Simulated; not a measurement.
# Timings for C4H5FO4: HF and r²SCAN

C4H5FO4 (SMILES O=COC1(F)COCO1) has 14 atoms, and is taken here as neutral and with spin multiplicity 1. A run at the r²SCAN-D4/def2-SVP level (151 basis functions) finished in 2.4 s, on 4 threads of an Arm Neoverse V1. Every run below took under ten seconds.

Neighbour distances: C–F 1.38 Å, C–O 1.18 to 1.42 Å, C–C 1.55 Å, C–H 1.09 to 1.10 Å. Single points, computed with an electronic-structure code. Hardware for each run: 4 threads of an Arm Neoverse V1.
- r²SCAN-D4 (def2-SVP, 151 functions; no search from other starts): 2.4 s; energy −555.46352 hartree
- HF (STO-3G, 50 functions): 0.24 s; energy −545.95283 hartree

No cost ratio is given, since the runs differ in settings.

The r²SCAN-D4/def2-SVP run was launched with `dft run input.yaml --threads 4 --pin off --max-ram 7830MiB --events-out events.jsonl --progress --plain --runs-dir runs`.

Each time is the wall time of a single run on a shared host, where other jobs can slow it. The times of the program are those of a development build of December 2026. Unless noted, its times include a search for a lower state from other starts. The results hold for the settings shown, and need not be converged.
